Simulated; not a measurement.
# Sn2Te4 at 10 levels of theory: results, times and hardware

Sn2Te4 has 6 atoms, and is taken here as neutral and with spin multiplicity 1. A run at the CCSD(T)/def2-SVP level (156 basis functions) took 1.8 min, on 4 threads of an Arm Neoverse V2, building on an earlier run.

Neighbour distances: Te–Te 2.78 to 2.79 Å, Sn–Te 2.88 to 3.02 Å. Single points, run with an electronic-structure code. Settings: no search from other starts. Hardware for each run: 4 threads of an Arm Neoverse V2.

| Method | Basis | Energy (hartree) | Correlation energy (hartree) | HOMO–LUMO gap (eV) | Dipole (D) | Wall time | Notes |
| --- | --- | --- | --- | --- | --- | --- | --- |
| LDA | def2-TZVP (300 functions) | −1498.80071 | – | 1.58 | – | 3.0 s | core potential; started from an earlier run |
| PBE-D4 | def2-TZVP (300 functions) | −1500.98039 | – | 1.64 | – | 4.7 s | core potential; started from an earlier run |
| r²SCAN-D4 | def2-TZVP (300 functions) | −1501.55815 | – | 1.88 | – | 12 s | core potential; started from an earlier run |
| HF | STO-3G (162 functions) | −38115.41003 | – | 8.85 | – | 6.5 s |  |
| B3LYP-D4 | def2-TZVP (300 functions) | −1501.49420 | – | 2.83 | – | 13 s | core potential; started from an earlier run |
| CAM-B3LYP-D4 | def2-TZVP (300 functions) | −1500.90845 | – | 5.19 | – | 16 s | core potential; started from an earlier run |
| PBE0-D4 | def2-TZVP (300 functions) | −1501.05004 | – | 3.18 | 0.02 | 27 s | core potential; started from an earlier run; also forces |
| MP2 | def2-TZVP (300 functions) | −1497.42073 | −2.47621 | – | – | 16 s | 24 frozen orbitals; core potential; started from an earlier run |
| RPA@PBE | def2-TZVP (300 functions) | −1497.97242 | −3.11947 | – | – | 24 s | 24 frozen orbitals; core potential; started from an earlier run |
| CCSD(T) | def2-SVP (156 functions) | −1495.61473 | −0.72424 | – | – | 1.8 min | 24 frozen orbitals; core potential; started from an earlier run |

No ratio to PBE-D4/def2-TZVP is drawn for the higher levels, because of different settings or a start from an earlier run.

The CCSD(T)/def2-SVP run was launched with `dft run in.yaml --threads 4 --pin off --events-out ev --progress --plain --max-ram 4787MiB`.

Each time is the wall time of a single run on a host shared with other jobs, which makes it rough. The program was a development build of December 2026, and later builds may differ in speed. The results hold for the settings shown, and need not be converged.
